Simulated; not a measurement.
# Ti2FeIr at 2 levels of theory: results, times and hardware

The system is a crystal of composition Ti2FeIr. A relaxation of cell and atoms at the r²SCAN level (4 atoms, 14×14×14 k mesh) finished in 5.4 min, on 1 thread of an Arm Neoverse V1.

Starting cell: 4 atoms, space group Fm-3m, edges of 4.321 Å, angles of 60°, 14.27 Å³ per atom. Relaxations of cell and atoms, run with an electronic-structure code. Further output: populations. Settings: a 14×14×14 k mesh; spin-polarised.
- PBE (plane waves to 420 eV with PAW): 57 s on 1 thread of an Intel Xeon Platinum 8488C (Sapphire Rapids); relaxed volume 14.25 Å³/atom, no gap, net moment 0.81 μB
- r²SCAN (plane waves to 500 eV with PAW): 5.4 min on 1 thread of an Arm Neoverse V1; relaxed volume 14.23 Å³/atom, no gap, net moment 0.89 μB

No ratio is drawn from the two times, since the runs differ in hardware and settings.

The r²SCAN run was launched with `dft run input.yaml --threads 1 --pin off --max-ram 2560MiB --backend cpu --events-out ev --progress --plain --runs-dir out`.

Times are wall-clock times, each measured once on a host shared with other jobs, which makes it rough. The times of the program are those of a development build of December 2026. With spin, its times can include a search for a lower state. Some runs may not have reached the lowest state. The results hold for the settings shown, and need not be converged.
